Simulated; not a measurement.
# How long does CCSD(T) take for C5H5BBrP?

C5H5BBrP (SMILES Bc1cpcc(Br)c1) has 13 atoms, and is taken here as neutral and with spin multiplicity 1. A run at the CCSD(T)/def2-SVP level (159 basis functions) finished in 31 s, on 2 threads of an Intel Xeon 6975P-C (Granite Rapids). Every run below took under a minute.

Neighbour distances include: C–Br 1.92 Å, C–P 1.75 to 1.76 Å, C–C 1.40 to 1.42 Å, B–C 1.55 Å. Single points, computed with an electronic-structure code. Hardware for each run: 2 threads of an Intel Xeon 6975P-C (Granite Rapids).
- MP2 (def2-TZVPP, 346 functions; 20 frozen orbitals): 18 s; energy −3131.44250 hartree, correlation energy −1.30586 hartree
- CCSD(T) (def2-SVP, 159 functions; 20 frozen orbitals): 31 s; energy −3130.63556 hartree, correlation energy −1.16847 hartree

No cost ratio is given, since the runs differ in settings.

Another geometry was used too. Neighbour distances include: C–Br 1.93 Å, C–P 1.73 to 1.74 Å, C–C 1.38 to 1.40 Å, B–C 1.55 Å. Single point, computed with an electronic-structure code. Settings: def2-SVP (159 functions); no search from other starts. r²SCAN-D4 took 3.3 s on 2 threads of an Intel Xeon 6975P-C (Granite Rapids). Result: energy −3133.12382 hartree, HOMO–LUMO gap 3.33 eV.

The CCSD(T)/def2-SVP run was launched with `dft run input.yaml --threads 2 --pin off --max-ram 5220MiB --events-out events.jsonl --progress --plain --runs-dir runs`.

Each time is the wall time of a single run on a shared host, where other jobs can slow it. The program was a development build of December 2026, and later builds may differ in speed. Unless noted, its times include a search for a lower state from other starts. The results hold for the settings shown, and need not be converged.
